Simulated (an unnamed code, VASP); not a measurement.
# The cost of calculations on Si33C31

The system is a supercell of composition Si33C31 with a charge of −1 per cell. A run at the HSE06 level (64 atoms, 1×1×1 shifted k mesh) finished in 3.5 min in the unnamed code, on 7 threads of an Arm Neoverse V2.

Cell: 64 atoms, edges of 8.714 Å, angles of 90°, 10.34 Å³ per atom. Single point with forces, populations and analysis of states, computed with the unnamed code. Settings: plane waves to 420 eV with PAW; a 1×1×1 shifted k mesh; spin-polarised; symmetry off. HSE06 took 3.5 min on 7 threads of an Arm Neoverse V2. Result: largest force 0.113 eV/Å.

At one k point in this cell, the results of HSE06 may be off.

The cell is the same as above. Single point with forces, stress, populations and fields on a grid, run with VASP 6.6.1. Settings: plane waves to 520 eV with PAW (C, Si); a 1×1×1 shifted k mesh; spin-polarised; symmetry off; PBEsol. Result: largest force 0.035 eV/Å.

The HSE06 run was launched with `dft run in.yaml --threads 7 --pin off --max-ram 13300MiB --runs-dir r --events-out ev --progress --plain`.

Each time is the wall time of a single run on a shared host, where other jobs can slow it. The times of the unnamed code are those of a development build of December 2026. With spin, its times can include a search for a lower state. The 1×1×1 mesh is coarse, and a denser one would cost more. Results belong to these settings; their convergence is not shown here.
